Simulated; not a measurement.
# Timings for CFGaLiO: PBE0, CCSD(T) and more

CFGaLiO has 5 atoms, and is taken here as neutral and with spin multiplicity 2. A run at the CCSD(T)/def2-SVP level (83 basis functions) finished in 19 s, on 2 threads of an Arm Neoverse V1. Every run below took under a minute.

Neighbour distances include: Ga–F 1.98 Å, Li–Ga 2.89 Å, C–O 1.17 Å, Li–F 1.70 Å. Single points, computed with an electronic-structure code. Settings: unrestricted. Hardware for each run: 2 threads of an Arm Neoverse V1.
- PBE0 (def2-TZVPD, 188 functions; also forces): 31 s; energy −2145.21166 hartree, dipole 2.84 D
- MP2 (def2-TZVPP, 160 functions; 12 frozen orbitals): 14 s; energy −2143.89236 hartree, correlation energy −0.85993 hartree
- CCSD(T) (def2-SVP, 83 functions; 12 frozen orbitals): 19 s; energy −2143.22539 hartree, correlation energy −0.70998 hartree

No ratio to PBE0/def2-TZVPD is drawn for MP2/def2-TZVPP or CCSD(T)/def2-SVP, since the runs differ in settings.

The CCSD(T)/def2-SVP run was launched with `dft run input.yaml --threads 2 --pin off --max-ram 4350MiB --events-out events.jsonl --progress --plain --runs-dir runs`.

Times are wall-clock times, each measured once on a shared host, where other jobs can slow it. The times of the program are those of a development build of December 2026. Unless noted, its times include a search for a lower state from other starts. Results belong to these settings; their convergence is not shown here.
